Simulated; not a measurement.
# K6S3: results and run times by method

K6S3 has 9 atoms, and is taken here with a charge of −1 and with spin multiplicity 2. A run at the PBE0-D4/def2-TZVPD level (354 basis functions) finished in 4.3 min, on 4 threads of an Arm Neoverse N1.

Neighbour distances: K–K 3.82 to 4.56 Å, K–S 2.93 to 3.18 Å, S–S 2.22 Å. Single points, run with an electronic-structure code. Settings: def2-TZVPD (354 functions); unrestricted; no search from other starts. Each run used 4 threads of an Arm Neoverse N1.
- PBE-D4 (started from an earlier run): 2.9 min; energy −4792.65968 hartree
- PBE0-D4: 4.3 min; energy −4793.03386 hartree

No ratio is drawn from the two times, since the runs differ in settings. The highest filled level lies above zero in at least one run, where the extra charge is then held only by the finite basis. ⟨S²⟩ of the unrestricted determinant reaches 1.20, against 0.75 for a pure spin state.

The starting geometry is the same as above. Geometry optimisation, computed with an electronic-structure code. Settings: def2-SVPD (243 functions); unrestricted; no search from other starts. r²SCAN-D4 took 12 min on 4 threads of an Arm Neoverse N1. Result: energy −4793.34084 hartree.

The highest filled level lies above zero in at least one run, where the extra charge is then held only by the finite basis. ⟨S²⟩ of the unrestricted determinant reaches 1.29, against 0.75 for a pure spin state.

The PBE0-D4/def2-TZVPD run was launched with `dft run in.yaml --threads 4 --pin off --events-out ev --progress --plain --max-ram 8704MiB`.

Each time is the wall time of a single run on a shared host, where other jobs can slow it. The program was a development build of December 2026, and later builds may differ in speed. Results belong to these settings; their convergence is not shown here.
